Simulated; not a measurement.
# GeH4O2F2 at 2 levels of theory: results, times and hardware

GeH4O2F2 has 9 atoms, and is taken here as neutral and with spin multiplicity 1. A geometry optimisation at the BHLYP/def2-SVP level (108 basis functions) needed 30 s, on 4 threads of an Intel Xeon 6975P-C (Granite Rapids).

Neighbour distances at the start include: Ge–F 1.72 Å, Ge–O 1.74 Å, Ge–H 1.54 Å, F–H 0.92 Å. No bond of normal length joins GeH3O2F and HF, which come within 1.87 Å. Geometry optimisation, run with an electronic-structure code. Settings: def2-SVP (108 functions). BHLYP took 30 s on 4 threads of an Intel Xeon 6975P-C (Granite Rapids). Result: energy −2428.91470 hartree, dipole 4.35 D.

Neighbour distances at the start include: Ge–F 1.75 Å, Ge–O 1.78 Å, Ge–H 1.54 Å, F–H 0.93 Å. No bond of normal length joins GeH3O2F and HF, which come within 1.87 Å. Geometry optimisation, computed with an electronic-structure code. Settings: def2-SVP (108 functions). PBE took 20 s on 2 threads of an Arm Neoverse V2. Result: energy −2428.42851 hartree, dipole 2.72 D.

The BHLYP run was launched with `dft run input.yaml --threads 4 --pin off --max-ram 5120MiB --backend cpu --events-out ev --progress --plain --runs-dir out`.

Times are wall-clock times, each measured once on a host shared with other jobs, which makes it rough. The times of the program are those of a development build of December 2026. Unless noted, its times include a search for a lower state from other starts. The results hold for the settings shown, and need not be converged.
